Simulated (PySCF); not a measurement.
Timings for C15H14O5: PBE, B3LYP and more

C15H14O5 (SMILES COC(=O)C(=COC1C=C(C)C(=O)O1)c1ccccc1) has 34 atoms, and is taken here as neutral and with spin multiplicity 1. An NMR calculation at the B3LYP/pcSseg-1 level (410 basis functions) needed 5.0 min in PySCF, on 1 thread of an Intel Xeon Platinum 8375C (Ice Lake). Every run below took under ten minutes.

Neighbour distances: C–O 1.19 to 1.42 Å, C–C 1.33 to 1.50 Å, C–H 1.07 to 1.10 Å. NMR calculations, run with PySCF 2.14.0 (with in-house routines). Settings: pcSseg-1 (410 functions); density fitting. Hardware for each run: 1 thread of an Intel Xeon Platinum 8375C (Ice Lake).

Method  Mean C shielding (ppm)  Mean H shielding (ppm)  HOMO–LUMO gap (eV)  Wall time
PBE     56.5                    26.20                   3.00                5.8 min
B3LYP   53.5                    26.41                   4.53                5.0 min
PBE0    59.4                    26.23                   4.95                5.1 min

At the same numerical settings on the same kind of machine, B3LYP took about 0.87 times as long as PBE. A ratio under one can come from fewer iterations or a quieter host. No ratio to PBE is drawn for PBE0, because of possibly different loads on the hosts.

Times are wall-clock times, each measured once on a host shared with other jobs, which makes it rough. The results hold for the settings shown, and need not be converged.
